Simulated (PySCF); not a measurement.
# How long does PBE0 take for C2H8B2P2?

C2H8B2P2 has 14 atoms, and is taken here as neutral and with spin multiplicity 1. A TDDFT calculation at the PBE0/def2-SVPD level (192 basis functions) needed 22 s in PySCF, on 1 thread of an Arm Neoverse V1. Every run below took under a minute.

Neighbour distances include: P–P 2.66 Å, B–P 1.95 to 1.97 Å, C–C 1.20 Å, B–C 1.53 Å. TDDFT calculations with polarisability, run with PySCF 2.14.0 (with in-house routines). Settings: def2-SVPD (192 functions); density fitting. Each one ran with 1 thread of an Arm Neoverse V1.

| Method | Lowest singlet excitation (eV) | HOMO–LUMO gap (eV) | Wall time | Notes |
| --- | --- | --- | --- | --- |
| LDA | 4.90 | 4.80 | 27 s | 3 singlets and 2 triplets; also fields on a grid |
| PBE0 | 5.68 | 6.75 | 22 s | 6 singlets and 2 triplets |

No cost ratio is given, since the runs differ in settings.

Times are wall-clock times, each measured once on a shared host, where other jobs can slow it. Results belong to these settings; their convergence is not shown here.
